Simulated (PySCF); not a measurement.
The cost of calculations on C5H6NS

C5H6NS (SMILES [SH+]=c1cccc[nH]1) has 13 atoms, and is taken here with a charge of +1 and with spin multiplicity 1. A run at the PBE0-D3(BJ)/def2-TZVP level (259 basis functions) took 26 s in PySCF, on 1 thread of an Arm Neoverse N1.

Neighbour distances include: C–S 1.73 Å, C–N 1.35 Å, C–C 1.37 to 1.40 Å, S–H 1.35 Å. Single points, run with PySCF 2.14.0 (with in-house routines). Settings: def2-TZVP (259 functions); density fitting. Each run used 1 thread of an Arm Neoverse N1.

Method       Energy (hartree)  HOMO–LUMO gap (eV)  Wall time
M06-L        −646.90770        3.58                84 s
PBE0-D3(BJ)  −646.52657        5.09                26 s

No ratio is drawn from the two times, since the runs differ in settings.

Each time is the wall time of a single run on a host shared with other jobs, which makes it rough. The results hold for the settings shown, and need not be converged.
